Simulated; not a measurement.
# CH2S2Te at 10 levels of theory: results, times and hardware

CH2S2Te (SMILES S=C=S.[TeH2]) has 6 atoms, and is taken here as neutral and with spin multiplicity 1. A run at the CCSD(T)/def2-TZVPPD level (232 basis functions) took 2.8 min, on 4 threads of an Arm Neoverse V1. Every run below took under five minutes.

Neighbour distances: C–S 1.55 Å, Te–H 1.65 to 1.66 Å. No bond of normal length joins H2Te and CS2, which come within 3.42 Å. Single points, run with an electronic-structure code. Settings: core potential. Hardware for each run: 4 threads of an Arm Neoverse V1.

| Method | Basis | Energy (hartree) | Correlation energy (hartree) | HOMO–LUMO gap (eV) | Wall time | Notes |
| --- | --- | --- | --- | --- | --- | --- |
| PBE-D4 | def2-TZVPPD (232 functions) | −1103.36141 | – | – | 2.5 s |  |
| revPBE-D4 | def2-TZVPPD (232 functions) | −1103.66223 | – | – | 2.5 s |  |
| B97M-V | def2-TZVPPD (232 functions) | −1103.53979 | – | – | 9.5 s |  |
| r²SCAN-D4 | def2-TZVPPD (232 functions) | −1103.77846 | – | – | 6.0 s |  |
| B3LYP-D4 | def2-TZVPPD (232 functions) | −1103.88337 | – | – | 3.9 s |  |
| PBE0-D4 | def2-TZVPPD (232 functions) | −1103.43245 | – | 4.35 | 3.8 s |  |
| ωB97M-V | def2-TZVPPD (232 functions) | −1103.65315 | – | – | 11 s |  |
| B2PLYP | def2-TZVPPD (232 functions) | −1103.28757 | – | – | 7.0 s | 15 frozen orbitals |
| MP2 | def2-QZVPPD (378 functions) | −1102.31328 | −1.17789 | – | 19 s | 15 frozen orbitals |
| CCSD(T) | def2-TZVPPD (232 functions) | −1102.13887 | −1.02796 | – | 2.8 min | 15 frozen orbitals |

At the same numerical settings on the same kind of machine, ωB97M-V/def2-TZVPPD took about 4.3 times as long as PBE-D4/def2-TZVPPD, B2PLYP/def2-TZVPPD about 2.8 times and CCSD(T)/def2-TZVPPD about 69 times. No ratio to PBE-D4/def2-TZVPPD is drawn for MP2/def2-QZVPPD, since the runs differ in settings.

The CCSD(T)/def2-TZVPPD run was launched with `dft run in.yaml --threads 4 --pin off --events-out ev --progress --plain --max-ram 9574MiB`.

Times are wall-clock times, each measured once on a shared host, where other jobs can slow it. The program was a development build of December 2026, and later builds may differ in speed. Unless noted, its times include a search for a lower state from other starts. The results hold for the settings shown, and need not be converged.
